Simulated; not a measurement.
# The cost of calculations on CH4MgN

CH4MgN has 7 atoms, and is taken here with a charge of −1 and with spin multiplicity 1. A run at the B3LYP-D4/def2-TZVPPD level (177 basis functions) finished in 7.0 s, on 2 threads of an Arm Neoverse V1.

Neighbour distances: Mg–N 1.85 Å, C–H 1.09 Å. No bond of normal length joins CH4 and MgN, which come within 3.55 Å. Single points, run with an electronic-structure code. Settings: def2-TZVPPD (177 functions). Each run used 2 threads of an Arm Neoverse V1.

| Method | Energy (hartree) | HOMO–LUMO gap (eV) | Wall time |
| --- | --- | --- | --- |
| PBE-D4 | −295.00336 | – | 3.4 s |
| r²SCAN-D4 | −295.15052 | – | 6.5 s |
| B3LYP-D4 | −295.27348 | – | 7.0 s |
| PBE0-D4 | −295.00419 | 1.70 | 5.5 s |
| ωB97M-V | −295.16011 | – | 25 s |

At the same numerical settings on the same kind of machine, r²SCAN-D4 took about 1.9 times as long as PBE-D4, and ωB97M-V about 7.4 times. The highest filled level lies above zero in at least one run, where the extra charge is then held only by the finite basis.

The B3LYP-D4 run was launched with `dft run in.yaml --threads 2 --pin off --events-out ev --progress --plain --max-ram 4352MiB`.

Times are wall-clock times, each measured once on a shared host, where other jobs can slow it. The program was a development build of December 2026, and later builds may differ in speed. Unless noted, its times include a search for a lower state from other starts. The results hold for the settings shown, and need not be converged.
